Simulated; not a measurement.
SnSiH7F at 11 levels of theory: results, times and hardware

SnSiH7F has 10 atoms, and is taken here as neutral and with spin multiplicity 1. A run at the CCSD(T)/def2-TZVPP level (221 basis functions) finished in 2.0 min, on 4 threads of an Arm Neoverse V1.

Neighbour distances: Sn–F 1.93 Å, Sn–H 1.70 Å, Si–H 1.48 to 1.49 Å. No bond of normal length joins SnH3F and SiH4, which come within 2.98 Å. The geometry need not be a minimum. Single points, computed with an electronic-structure code. Settings: core potential. Each one ran with 4 threads of an Arm Neoverse V1.

Method     Basis                       Energy (hartree)  Correlation energy (hartree)  HOMO–LUMO gap (eV)  Wall time  Notes
BLYP-D4    def2-TZVPP (221 functions)  −607.81418        –                             –                   1.9 s
PBE-D4     def2-TZVPP (221 functions)  −607.61687        –                             –                   1.7 s
B97M-V     def2-TZVPP (221 functions)  −607.78004        –                             –                   7.5 s
r²SCAN-D4  def2-TZVPP (221 functions)  −607.89006        –                             –                   3.6 s
B3LYP-D4   def2-TZVPP (221 functions)  −608.00034        –                             –                   2.3 s
PBE0-D4    def2-TZVPP (221 functions)  −607.66284        –                             8.49                2.5 s
ωB97M-V    def2-TZVPP (221 functions)  −607.75935        –                             –                   7.5 s
B2PLYP     def2-TZVPP (221 functions)  −607.48946        –                             –                   4.4 s      10 frozen orbitals
MP2        def2-QZVPP (419 functions)  −606.84540        −0.98365                      –                   15 s       10 frozen orbitals
RPA@PBE    def2-TZVPP (221 functions)  −606.99601        −1.20967                      –                   4.7 s      10 frozen orbitals
CCSD(T)    def2-TZVPP (221 functions)  −606.64009        −0.79542                      –                   2.0 min    10 frozen orbitals

With matching settings and hardware, B2PLYP/def2-TZVPP took about 2.6 times as long as PBE-D4/def2-TZVPP, RPA@PBE/def2-TZVPP about 2.7 times and CCSD(T)/def2-TZVPP about 71 times. No ratio to PBE-D4/def2-TZVPP is drawn for MP2/def2-QZVPP, since the runs differ in settings.

The CCSD(T)/def2-TZVPP run was launched with:
    dft run in.yaml --threads 4 --pin off --events-out ev --progress --plain --max-ram 9574MiB

Times are wall-clock times, each measured once on a host shared with other jobs, which makes it rough. The times of the program are those of a development build of December 2026. Unless noted, its times include a search for a lower state from other starts. The results hold for the settings shown, and need not be converged.
